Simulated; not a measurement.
# The cost of calculations on C4HO

C4HO (SMILES [C+]#CC=C=O) has 6 atoms, and is taken here with a charge of +1 and with spin multiplicity 1. A run at the PBE0/def2-TZVPD level (197 basis functions) needed 6.0 s, on 1 thread of an Arm Neoverse V1. Every run below took under ten seconds.

Neighbour distances: C–O 1.12 Å, C–C 1.23 to 1.37 Å, C–H 1.10 Å. Single points, run with an electronic-structure code. Each run used 2 threads of an Arm Neoverse V1.

| Method | Basis | Energy (hartree) | Wall time | Notes |
| --- | --- | --- | --- | --- |
| r²SCAN-D4 | def2-SVP (75 functions) | −227.37499 | 1.1 s | no search from other starts |
| HF | STO-3G (26 functions) | −223.49989 | 0.12 s |  |

No cost ratio is given, since the runs differ in settings.

Another geometry was used too. Neighbour distances: C–O 1.15 Å, C–C 1.29 to 1.39 Å, C–H 1.10 Å. Single point, run with an electronic-structure code. Settings: def2-TZVPD (197 functions). PBE0 took 6.0 s on 1 thread of an Arm Neoverse V1. Result: energy −227.50405 hartree.

The PBE0/def2-TZVPD run was launched with `dft run input.yaml --threads 1 --pin off --max-ram 2610MiB --events-out events.jsonl --progress --plain --runs-dir runs`.

Times are wall-clock times, each measured once on a shared host, where other jobs can slow it. The program was a development build of December 2026, and later builds may differ in speed. Unless noted, its times include a search for a lower state from other starts. Results belong to these settings; their convergence is not shown here.
